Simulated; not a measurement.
Timings for ZrNb2N3: PBE and r²SCAN

The system is a crystal of composition ZrNb2N3. A run at the r²SCAN level (6 atoms, 12×12×12 k mesh) finished in 64 s, on 1 thread of an Arm Neoverse V1. Every run below took under five minutes.

Cell: 6 atoms, space group R-3m, edges of 8.425 Å, angles of 21°, 11.16 Å³ per atom. Single points with forces and stress, computed with an electronic-structure code. Settings: a 12×12×12 k mesh; no spin polarisation. Each run used 1 thread of an Arm Neoverse V1.

Method  Basis        Gap (eV)  Pressure (GPa)  Largest force (eV/Å)  Wall time  Notes
PBE     PAW, 420 eV  none      0.0             0.002                 1.9 min    also bands on a path, DOS, Bader charges and populations
r²SCAN  PAW, 500 eV  none      −2.0            0.180                 64 s

No ratio is drawn from the two times, since the runs differ in settings.

The r²SCAN run was launched with:
    dft run input.yaml --threads 1 --pin off --max-ram 2560MiB --backend cpu --events-out ev --progress --plain --runs-dir out

Each time is the wall time of a single run on a host shared with other jobs, which makes it rough. The times of the program are those of a development build of December 2026. The results hold for the settings shown, and need not be converged.
